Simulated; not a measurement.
# Timings for MoH4O4F2: HF and r²SCAN

MoH4O4F2 has 11 atoms, and is taken here as neutral and with spin multiplicity 1. A run at the r²SCAN-D4/def2-SVP level (135 basis functions) needed 1.4 s, on 2 threads of an AMD EPYC 9R45 (Zen 5). Every run below took under ten seconds.

Neighbour distances: Mo–F 1.95 Å, Mo–O 1.65 to 1.76 Å, F–H 0.95 Å, O–H 0.96 Å. No bond of normal length joins HF and MoH3O4F, which come within 1.65 Å. Single points, run with an electronic-structure code. Hardware for each run: 2 threads of an AMD EPYC 9R45 (Zen 5).

| Method | Basis | Energy (hartree) | HOMO–LUMO gap (eV) | Wall time | Notes |
| --- | --- | --- | --- | --- | --- |
| r²SCAN-D4 | def2-SVP (135 functions) | −570.77839 | 4.83 | 1.4 s | no search from other starts; core potential |
| HF | STO-3G (61 functions) | −4429.81380 | – | 0.40 s |  |

No cost ratio is given, since the runs differ in settings.

The r²SCAN-D4/def2-SVP run was launched with `dft run input.yaml --threads 2 --pin off --max-ram 6090MiB --events-out events.jsonl --progress --plain --runs-dir runs`.

Each time is the wall time of a single run on a host shared with other jobs, which makes it rough. The times of the program are those of a development build of December 2026. Unless noted, its times include a search for a lower state from other starts. Results belong to these settings; their convergence is not shown here.
